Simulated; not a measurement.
# Timings for CH7BSSi: BLYP, CCSD(T) and more

CH7BSSi has 11 atoms, and is taken here as neutral and with spin multiplicity 1. A run at the CCSD(T)/def2-TZVPP level (244 basis functions) took 6.7 min, on 2 threads of an Arm Neoverse V2. Every run below took under ten minutes.

Neighbour distances include: Si–S 2.23 Å, C–S 1.81 Å, B–S 2.00 Å, B–Si 1.96 Å. Single points, computed with an electronic-structure code. Each run used 2 threads of an Arm Neoverse V2.

| Method | Basis | Energy (hartree) | Correlation energy (hartree) | HOMO–LUMO gap (eV) | Dipole (D) | Wall time | Notes |
| --- | --- | --- | --- | --- | --- | --- | --- |
| BLYP-D4 | def2-TZVPP (244 functions) | −754.85303 | – | 4.39 | – | 3.2 s |  |
| revPBE-D4 | def2-TZVPP (244 functions) | −754.76720 | – | 4.44 | – | 2.9 s |  |
| B97M-V | def2-TZVPP (244 functions) | −754.72920 | – | 4.86 | – | 13 s |  |
| r²SCAN-D4 | def2-TZVPP (244 functions) | −754.79455 | – | 4.86 | 2.47 | 6.5 s | also forces |
| HSE06-D4 | def2-TZVPP (244 functions) | −754.52947 | – | 5.50 | – | 4.3 s |  |
| PBE0-D4 | def2-TZVPP (244 functions) | −754.54896 | – | 6.26 | – | 3.9 s |  |
| ωB97X-V | def2-TZVPP (244 functions) | −754.76579 | – | 10.47 | – | 11 s |  |
| B2PLYP | def2-TZVPP (244 functions) | −754.56658 | – | – | – | 7.5 s | 12 frozen orbitals |
| MP2 | def2-QZVPP (464 functions) | −753.78552 | −0.64842 | – | – | 30 s | 12 frozen orbitals |
| RPA@PBE | def2-TZVPP (244 functions) | −754.14349 | −1.07993 | – | – | 6.5 s | 12 frozen orbitals |
| CCSD(T) | def2-TZVPP (244 functions) | −753.80456 | −0.69062 | – | – | 6.7 min | 12 frozen orbitals |

With matching settings and hardware, B2PLYP/def2-TZVPP took about 2.4 times as long as BLYP-D4/def2-TZVPP, RPA@PBE/def2-TZVPP about 2.1 times and CCSD(T)/def2-TZVPP about 130 times. No ratio to BLYP-D4/def2-TZVPP is drawn for r²SCAN-D4/def2-TZVPP or MP2/def2-QZVPP, since the runs differ in settings.

The CCSD(T)/def2-TZVPP run was launched with `dft run in.yaml --threads 2 --pin off --events-out ev --progress --plain --max-ram 4352MiB`.

Times are wall-clock times, each measured once on a shared host, where other jobs can slow it. The program was a development build of December 2026, and later builds may differ in speed. Unless noted, its times include a search for a lower state from other starts. The results hold for the settings shown, and need not be converged.
